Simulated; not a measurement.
Timings for BeAu2: PBE and r²SCAN

The system is a crystal of composition BeAu2. A relaxation of cell and atoms at the r²SCAN level (3 atoms, 22×22×22 k mesh) took 3.3 min, on 4 threads of an Arm Neoverse V1. Every run below took under ten minutes.

Starting cell: 3 atoms, space group I4/mmm, edges of 5.455 Å, angles of 149°, 149° and 44.5°, 14.34 Å³ per atom. Relaxations of cell and atoms, computed with an electronic-structure code. Settings: a 22×22×22 k mesh; no spin polarisation.

Method  Basis        Relaxed volume (Å³/atom)  Gap (eV)  Wall time  Hardware
PBE     PAW, 420 eV  14.63                     none      5.3 min    1 thread, Intel Xeon Platinum 8488C (Sapphire Rapids)
r²SCAN  PAW, 500 eV  14.35                     none      3.3 min    4 threads, Arm Neoverse V1

No ratio is drawn from the two times, since the runs differ in hardware and settings.

The r²SCAN run was launched with:
    dft run input.yaml --threads 4 --pin off --max-ram 8192MiB --backend cpu --events-out ev --progress --plain --runs-dir out

Each time is the wall time of a single run on a shared host, where other jobs can slow it. The program was a development build of December 2026, and later builds may differ in speed. The results hold for the settings shown, and need not be converged.
